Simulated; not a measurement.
# Timings for AlBSiH3: HF and r²SCAN

AlBSiH3 (SMILES [BH]1[AlH2-][Si]1) has 6 atoms, and is taken here with a charge of −1 and with spin multiplicity 1. A run at the r²SCAN-D4/def2-SVPD level (92 basis functions) needed 1.9 s, on 1 thread of an Intel Xeon Platinum 8259CL (Cascade Lake).

Neighbour distances include: Al–Si 2.37 Å, B–Si 1.83 Å, Al–B 2.13 Å, Al–H 1.67 Å. Single points, run with an electronic-structure code. Each one ran with 1 thread of an Intel Xeon Platinum 8259CL (Cascade Lake).
- r²SCAN-D4 (def2-SVPD, 92 functions; no search from other starts): 1.9 s; energy −558.27030 hartree
- HF (STO-3G, 26 functions): 0.20 s; energy −550.38238 hartree

No cost ratio is given, since the runs differ in settings.

The r²SCAN-D4/def2-SVPD run was launched with `dft run input.yaml --threads 1 --pin off --max-ram 2610MiB --events-out events.jsonl --progress --plain --runs-dir runs`.

Each time is the wall time of a single run on a host shared with other jobs, which makes it rough. The program was a development build of December 2026, and later builds may differ in speed. Unless noted, its times include a search for a lower state from other starts. The results hold for the settings shown, and need not be converged.
